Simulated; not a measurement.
# How long does r²SCAN take for GaAlSiH3Cl?

GaAlSiH3Cl has 7 atoms, and is taken here as neutral and with spin multiplicity 1. A run at the r²SCAN-D4/def2-SVP level (101 basis functions) needed 6.3 s, on 1 thread of an Intel Xeon at 2.5 GHz (Skylake/Cascade Lake).

Neighbour distances: Ga–Cl 2.35 Å, Si–Cl 2.39 Å, Al–Si 2.43 Å, Al–H 1.56 to 1.71 Å. Single points, computed with an electronic-structure code. Each one ran with 1 thread of an Intel Xeon at 2.5 GHz (Skylake/Cascade Lake).
- r²SCAN-D4 (def2-SVP, 101 functions; no search from other starts): 6.3 s; energy −2918.09175 hartree, HOMO–LUMO gap 1.29 eV
- HF (STO-3G, 48 functions): 4.5 s; energy −2881.68979 hartree

No cost ratio is given, since the runs differ in settings.

The r²SCAN-D4/def2-SVP run was launched with `dft run input.yaml --threads 1 --pin off --max-ram 2610MiB --events-out events.jsonl --progress --plain --runs-dir runs`.

Each time is the wall time of a single run on a host shared with other jobs, which makes it rough. The times of the program are those of a development build of December 2026. Unless noted, its times include a search for a lower state from other starts. Results belong to these settings; their convergence is not shown here.
